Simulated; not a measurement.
# How long does CCSDT(Q) take for BSiCl?

BSiCl has 3 atoms, and is taken here with a charge of +1 and with spin multiplicity 2. A run at the CCSDT(Q)/cc-pVTZ level (98 basis functions) took 56 s, on one NVIDIA H100 GPU and 2 threads of an AMD EPYC 7R13 (Zen 3). Every run below took under five minutes.

Neighbour distances: B–Cl 1.69 Å, B–Si 1.90 Å. Single points, run with an electronic-structure code.

| Method | Basis | Energy (hartree) | Correlation energy (hartree) | Wall time | Hardware | Notes |
| --- | --- | --- | --- | --- | --- | --- |
| PBE | cc-pVTZ (98 functions) | −773.82231 | – | 3.6 s | 1 × NVIDIA H100 + 2 threads, AMD EPYC 7R13 (Zen 3) | unrestricted |
| r²SCAN | cc-pVTZ (98 functions) | −774.11685 | – | 5.5 s | 1 × NVIDIA H100 + 2 threads, AMD EPYC 7R13 (Zen 3) | unrestricted |
| HF | cc-pVTZ (98 functions) | −772.81548 | – | 9.5 s | 1 thread, AMD EPYC 7R13 (Zen 3) | unrestricted |
| B3LYP | cc-pVTZ (98 functions) | −774.23310 | – | 3.0 s | 1 × NVIDIA H100 + 2 threads, AMD EPYC 7R13 (Zen 3) | unrestricted |
| PBE0 | cc-pVTZ (98 functions) | −773.88538 | – | 2.7 s | 1 × NVIDIA H100 + 2 threads, AMD EPYC 7R13 (Zen 3) | unrestricted |
| ωB97M-V | cc-pVTZ (98 functions) | −774.15247 | – | 3.6 s | 1 × NVIDIA H100 + 2 threads, AMD EPYC 7R13 (Zen 3) | unrestricted |
| B2PLYP | cc-pVTZ (98 functions) | −773.92502 | – | 3.2 s | 1 × NVIDIA H100 + 2 threads, AMD EPYC 7R13 (Zen 3) | 11 frozen orbitals; unrestricted |
| RPA@PBE | cc-pVTZ (98 functions) | −773.37368 | −0.59173 | 4.7 s | 1 × NVIDIA H100 + 2 threads, AMD EPYC 7R13 (Zen 3) | 11 frozen orbitals; unrestricted |
| SC-NEVPT2(3,3) | 6-31G (35 functions) | −774.59626 | – | 6.5 s | 1 thread, Intel Xeon at 2.5 GHz | frozen core; restricted open-shell; scalar-relativistic |
| CCSD(T) | cc-pVTZ (98 functions) | −773.19195 | −0.37645 | 6.5 s | 1 × NVIDIA H100 + 2 threads, AMD EPYC 7R13 (Zen 3) | 11 frozen orbitals; unrestricted |
| CCSD(T) | def2-QZVPP (197 functions) | −773.22961 | −0.40382 | 70 s | 4 threads, Arm Neoverse V2 | 11 frozen orbitals; unrestricted |
| CCSDT | STO-3G (23 functions) | −764.37176 | −0.10411 | 5.5 s | 1 thread, Intel Xeon at 2.5 GHz | 11 frozen orbitals; restricted open-shell |
| CCSDT(Q) | cc-pVTZ (98 functions) | −773.19493 | −0.37943 | 56 s | 1 × NVIDIA H100 + 2 threads, AMD EPYC 7R13 (Zen 3) | 11 frozen orbitals; unrestricted |

No ratio to PBE/cc-pVTZ is drawn for the higher levels, because of different hardware or settings or searches for a lower state. ⟨S²⟩ of the unrestricted determinant reaches 1.06, against 0.75 for a pure spin state. CCSDT(Q)/cc-pVTZ lies 2.98 millihartree below CCSD(T)/cc-pVTZ. The T1 diagnostic reaches 0.071, so coupled cluster is less dependable here than usual. A busy host probably lengthened several of these runs.

Another geometry was used too. Neighbour distances: B–Cl 1.69 Å, B–Si 1.88 Å. Single points, computed with an electronic-structure code. Settings: cc-pVDZ (50 functions); unrestricted. Hardware for each run: 1 thread of an Arm Neoverse V1.

| Method | Energy (hartree) | Correlation energy (hartree) | Wall time | Notes |
| --- | --- | --- | --- | --- |
| PBE | −773.78990 | – | 7.0 s |  |
| MP2 | −773.02469 | −0.24170 | 2.6 s | 11 frozen orbitals; also forces |

No ratio is drawn from the two times, since the runs differ in settings. ⟨S²⟩ of the unrestricted determinant reaches 1.05, against 0.75 for a pure spin state.

The CCSDT(Q)/cc-pVTZ run was launched with `dft run in.yaml --threads 2 --pin off --events-out ev --progress --plain --max-ram 16896MiB --backend cuda --devices 0, --max-vram 18GiB`.

Each time is the wall time of a single run on a host shared with other jobs, which makes it rough. Other jobs may have used the GPU too. The program was a development build of December 2026, and later builds may differ in speed. Unless noted, its times include a search for a lower state from other starts. Results belong to these settings; their convergence is not shown here.
